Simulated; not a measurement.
# What PBE and CCSD(T) cost for TaS2

TaS2 has 3 atoms, and is taken here with a charge of +1 and with spin multiplicity 1. A run at the CCSD(T)/def2-TZVPP level (140 basis functions) finished in 4.2 s, on 4 threads of an Arm Neoverse V2, building on an earlier run. Every run below took under ten seconds.

Neighbour distances: Ta–S 2.16 Å. Single points, computed with an electronic-structure code. Settings: core potential. Hardware for each run: 4 threads of an Arm Neoverse V2.

| Method | Basis | Energy (hartree) | Correlation energy (hartree) | HOMO–LUMO gap (eV) | Wall time | Notes |
| --- | --- | --- | --- | --- | --- | --- |
| PBE-D4 | def2-TZVP (114 functions) | −852.87278 | – | 0.59 | 0.75 s | no search from other starts; started from an earlier run |
| r²SCAN-D4 | def2-TZVP (114 functions) | −853.14017 | – | 1.12 | 1.9 s | no search from other starts; started from an earlier run |
| PBE0-D4 | def2-TZVP (114 functions) | −852.87220 | – | 2.61 | 0.95 s |  |
| CCSD(T) | def2-TZVPP (140 functions) | −851.98619 | −0.77450 | – | 4.2 s | 10 frozen orbitals; no search from other starts; started from an earlier run |

No ratio to PBE-D4/def2-TZVP is drawn for r²SCAN-D4/def2-TZVP, PBE0-D4/def2-TZVP or CCSD(T)/def2-TZVPP, because of different settings or a start from an earlier run.

The CCSD(T)/def2-TZVPP run was launched with `dft run in.yaml --threads 4 --pin off --events-out ev --progress --plain --max-ram 3916MiB`.

Each time is the wall time of a single run on a host shared with other jobs, which makes it rough. The times of the program are those of a development build of December 2026. Unless noted, its times include a search for a lower state from other starts. Results belong to these settings; their convergence is not shown here.
